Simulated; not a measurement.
# C10H12F6NiO6: results and run times by method

C10H12F6NiO6 has 35 atoms, and is taken here as neutral and with spin multiplicity 3, which need not be its ground state. A run at the RPA@PBE/def2-SVP level (399 basis functions) took 7.5 s, on one NVIDIA H100 GPU and 2 threads of an AMD EPYC 7R13 (Zen 3), building on an earlier run.

Neighbour distances include: Ni–O 2.00 to 2.14 Å, C–F 1.35 to 1.36 Å, C–O 1.27 to 1.28 Å, C–C 1.40 to 1.54 Å. Single points, run with an electronic-structure code. Settings: unrestricted; no search from other starts; started from an earlier run. Each one ran with one NVIDIA H100 GPU and 2 threads of an AMD EPYC 7R13 (Zen 3).
- PBE-D4 (def2-SVP, 399 functions): 5.0 s; energy −2944.19857 hartree
- r²SCAN-D4 (def2-TZVP, 799 functions; density fitting): 8.5 s; energy −2947.14064 hartree
- PBE0-D4 (def2-SVP, 399 functions): 6.5 s; energy −2944.21415 hartree
- MP2 (def2-SVP, 399 functions; 27 frozen orbitals): 6.5 s; energy −2941.07027 hartree, correlation energy −3.88178 hartree
- RPA@PBE (def2-SVP, 399 functions; 27 frozen orbitals): 7.5 s; energy −2942.74454 hartree, correlation energy −5.90137 hartree

No ratio to PBE-D4/def2-SVP is drawn for the higher levels, because of different settings or a start from an earlier run.

The RPA@PBE/def2-SVP run was launched with `dft run in.yaml --threads 2 --pin off --events-out ev --progress --plain --max-ram 20480MiB --backend cuda --devices 0, --max-vram 18GiB`.

Times are wall-clock times, each measured once on a host shared with other jobs, which makes it rough. Other jobs may have used the GPU too. The times of the program are those of a development build of December 2026. Results belong to these settings; their convergence is not shown here.
